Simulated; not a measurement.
What PBE and CCSD(T) cost for AuAg2

AuAg2 has 3 atoms, and is taken here as neutral and with spin multiplicity 4, which need not be its ground state. A run at the CCSD(T)/def2-TZVP level (120 basis functions) finished in 37 s, on 4 threads of an Arm Neoverse V1, building on an earlier run. Every run below took under a minute.

Neighbour distances: Au–Ag 2.82 Å, Ag–Ag 2.93 Å. Single points, computed with an electronic-structure code. Settings: def2-TZVP (120 functions); unrestricted; no search from other starts; core potential; started from an earlier run. Each one ran with 4 threads of an Arm Neoverse V1.

Method      Energy (hartree)  Correlation energy (hartree)  Wall time  Notes
BLYP-D4     −429.60058        –                             2.8 s
PBE-D4      −429.73899        –                             2.4 s
r²SCAN-D4   −429.82313        –                             5.5 s
r²SCAN0-D4  −429.67957        –                             7.5 s
r²SCANh-D4  −429.76455        –                             6.0 s
ωB97M-V     −429.42446        –                             18 s
RPA@PBE     −428.68247        −1.77651                      5.5 s      no frozen orbitals
CCSD(T)     −428.28770        −1.29215                      37 s       no frozen orbitals

No ratio to PBE-D4 is drawn for the higher levels, because of different settings or a start from an earlier run.

The CCSD(T) run was launched with:
    dft run in.yaml --threads 4 --pin off --events-out ev --progress --plain --max-ram 3916MiB

Each time is the wall time of a single run on a host shared with other jobs, which makes it rough. The program was a development build of December 2026, and later builds may differ in speed. Results belong to these settings; their convergence is not shown here.
